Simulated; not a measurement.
La2O3: results and run times by method

The system is a crystal of composition La2O3. A run at the HSE06 level (15 atoms, 4×4×2 k mesh) finished in 4.1 min, on one NVIDIA H100 GPU and 2 threads of an AMD EPYC 7R13 (Zen 3). Every run below took under ten minutes.

Cell: 15 atoms, space group P-3m1, edges of 7.280, 7.280 and 9.165 Å, angles of 102.4°, 102.4° and 31.4°, 16.43 Å³ per atom. Single points with forces, stress and bands on a path, computed with an electronic-structure code. Settings: no spin polarisation. Each one ran with one NVIDIA H100 GPU and 2 threads of an AMD EPYC 7R13 (Zen 3).

Method  Basis        k mesh  Gap (eV)  Pressure (GPa)  Largest force (eV/Å)  Wall time  Notes
PBE     PAW, 420 eV  8×8×4   3.84      1.3             0.027                 70 s
r²SCAN  PAW, 500 eV  8×8×4   4.25      0.0             0.000                 2.3 min
HSE06   PAW, 420 eV  4×4×2   5.37      −1.2            0.187                 4.1 min    also fields on a grid
PBE0    PAW, 420 eV  4×4×2   6.13      −1.1            0.173                 3.5 min

No ratio to PBE is drawn for r²SCAN, HSE06 or PBE0, since the runs differ in settings.

Starting cell: 15 atoms, space group C2/m, edges of 7.627, 7.627 and 9.225 Å, angles of 100.1°, 100.1° and 28.9°, 16.99 Å³ per atom. Relaxations of cell and atoms, computed with an electronic-structure code. Settings: a 6×6×4 k mesh; no spin polarisation. Hardware for each run: one NVIDIA H100 GPU and 2 threads of an AMD EPYC 7R13 (Zen 3).

Method  Basis        Relaxed volume (Å³/atom)  Gap (eV)  Wall time  Notes
PBEsol  PAW, 420 eV  15.96                     3.78      6.4 min
r²SCAN  PAW, 500 eV  16.43                     4.23      8.6 min    also fields on a grid

No ratio is drawn from the two times, since the runs differ in settings.

Times are wall-clock times, each measured once on a shared host, where other jobs can slow it. Other jobs may have used the GPU too. The times of the program are those of a development build of December 2026. Gaps are read on the k mesh, which can miss the band edges. Results belong to these settings; their convergence is not shown here.
